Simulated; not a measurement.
# Timings for Gd2IrAu: PBE and r²SCAN

The system is a crystal of composition Gd2IrAu. A relaxation of cell and atoms at the r²SCAN level (4 atoms, 12×12×12 k mesh) finished in 7.0 min, on 1 thread of an Arm Neoverse V1.

Starting cell: 4 atoms, space group Fm-3m, edges of 4.991 Å, angles of 60°, 21.98 Å³ per atom. Relaxations of cell and atoms, run with an electronic-structure code. Further output: populations. Settings: a 12×12×12 k mesh; spin-polarised. Hardware for each run: 1 thread of an Arm Neoverse V1.
- PBE (plane waves to 420 eV with PAW): 3.9 min; relaxed volume 22.33 Å³/atom, no gap, net moment 14.22 μB
- r²SCAN (plane waves to 500 eV with PAW): 7.0 min; relaxed volume 21.95 Å³/atom, no gap, net moment 14.43 μB

No ratio is drawn from the two times, since the runs differ in settings.

The r²SCAN run was launched with `dft run input.yaml --threads 1 --pin off --max-ram 2560MiB --backend cpu --events-out ev --progress --plain --runs-dir out`.

Times are wall-clock times, each measured once on a host shared with other jobs, which makes it rough. The times of the program are those of a development build of December 2026. With spin, its times can include a search for a lower state. Some runs may not have reached the lowest state. The results hold for the settings shown, and need not be converged.
